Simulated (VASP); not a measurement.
# K15Cl16 at 2 levels of theory: results, times and hardware

The system is a supercell of composition K15Cl16 with a charge of −1 per cell. A run at the r²SCAN level (31 atoms, 2×2×2 k mesh) finished in 43 min in VASP, with 1 MPI rank on an AMD EPYC (Zen 5).

Cell: 31 atoms, edges of 10.859 Å, angles of 60°, 29.21 Å³ per atom. Single points with forces and stress, computed with VASP 6.6.1. Settings: a 2×2×2 k mesh; no spin polarisation.
- PBE (plane waves to 400 eV with PAW (Cl, K_sv)): 14 min with 1 MPI rank on an AMD EPYC 9755; largest force 0.012 eV/Å
- r²SCAN (plane waves to 440 eV with PAW (Cl, K_sv); also field gradients): 43 min with 1 MPI rank on an AMD EPYC (Zen 5); largest force 0.008 eV/Å

No cost ratio is given, since the runs differ in hardware and settings. The time of r²SCAN includes a first step with PBE, which took 8.3 min. A busy host probably lengthened the run of PBE.

Each step of the r²SCAN run was launched with `mpirun -np 1 vasp_std > vasp.out`.

Each time is the wall time of a single run on a shared host, where other jobs can slow it. Results belong to these settings; their convergence is not shown here.
